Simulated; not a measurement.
# How long does r²SCAN take for BaMg2Pb2?

The system is a crystal of composition BaMg2Pb2. A run at the r²SCAN level (5 atoms, 10×10×10 k mesh) finished in 55 s, on 1 thread of an Intel Xeon Platinum 8375C (Ice Lake).

Cell: 5 atoms, space group I4/mmm, edges of 7.409 Å, angles of 141°, 141° and 56.3°, 31.94 Å³ per atom. Single points with forces and stress, run with an electronic-structure code. Settings: a 10×10×10 k mesh; no spin polarisation. Each run used 1 thread of an Intel Xeon Platinum 8375C (Ice Lake).
- PBE (plane waves to 420 eV with PAW; also bands on a path, DOS, Bader charges, populations and fields on a grid): 2.2 min; no gap, pressure 0.0 GPa, largest force 0.001 eV/Å
- r²SCAN (plane waves to 500 eV with PAW): 55 s; no gap, pressure −0.9 GPa, largest force 0.072 eV/Å

No cost ratio is given, since the runs differ in settings.

The r²SCAN run was launched with `dft run input.yaml --threads 1 --pin off --max-ram 2560MiB --backend cpu --events-out ev --progress --plain --runs-dir out`.

Times are wall-clock times, each measured once on a host shared with other jobs, which makes it rough. The times of the program are those of a development build of December 2026. Results belong to these settings; their convergence is not shown here.
